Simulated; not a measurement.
# What HF and r²SCAN cost for C4H5ClO

C4H5ClO (SMILES ClC1=CCCO1) has 11 atoms, and is taken here as neutral and with spin multiplicity 1. A run at the r²SCAN-D4/def2-SVP level (113 basis functions) finished in 2.3 s, on 2 threads of an Arm Neoverse V2. Every run below took under ten seconds.

Neighbour distances: C–Cl 1.70 Å, C–O 1.36 to 1.43 Å, C–C 1.33 to 1.54 Å, C–H 1.07 to 1.09 Å. Single points, run with an electronic-structure code. Hardware for each run: 2 threads of an Arm Neoverse V2.
- r²SCAN-D4 (def2-SVP, 113 functions; no search from other starts): 2.3 s; energy −690.34648 hartree
- HF (STO-3G, 39 functions): 0.16 s; energy −680.93296 hartree

No cost ratio is given, since the runs differ in settings.

The r²SCAN-D4/def2-SVP run was launched with `dft run input.yaml --threads 2 --pin off --max-ram 4350MiB --events-out events.jsonl --progress --plain --runs-dir runs`.

Times are wall-clock times, each measured once on a shared host, where other jobs can slow it. The times of the program are those of a development build of December 2026. Unless noted, its times include a search for a lower state from other starts. The results hold for the settings shown, and need not be converged.
